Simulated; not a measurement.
# How long does HSE06 take for Ga47GeO72?

The system is a supercell of composition Ga47GeO72 with a charge of −1 per cell. A run at the HSE06 level (120 atoms, 1×1×1 shifted k mesh) took 54 s, on one NVIDIA GB200 GPU and 8 threads of an Arm Neoverse V2. Every run below took under a minute.

Cell: 120 atoms, edges of 12.277, 9.142 and 11.621 Å, angles of 90°, 103.7° and 90°, 10.56 Å³ per atom. Single points with forces, populations and analysis of states, run with an electronic-structure code. Settings: a 1×1×1 shifted k mesh; no spin polarisation; symmetry off. Hardware for each run: one NVIDIA GB200 GPU and 8 threads of an Arm Neoverse V2.
- r²SCAN (plane waves to 500 eV with PAW): 5.3 s; gap 0.79 eV, largest force 0.130 eV/Å
- HSE06 (plane waves to 420 eV with PAW): 54 s; gap 0.94 eV, largest force 0.198 eV/Å

No cost ratio is given, since the runs differ in settings. At one k point in this cell, the results of HSE06 may be off.

The HSE06 run was launched with `dft run in.yaml --threads 8 --pin off --max-ram 118750MiB --runs-dir r --events-out ev --progress --plain --backend cuda --devices 0, --max-vram 170GiB`.

Each time is the wall time of a single run on a host shared with other jobs, which makes it rough. Other jobs may have used the GPU too. The times of the program are those of a development build of December 2026. Gaps lie between the cell's highest filled and lowest empty level on the k mesh. The results hold for the settings shown, and need not be converged.
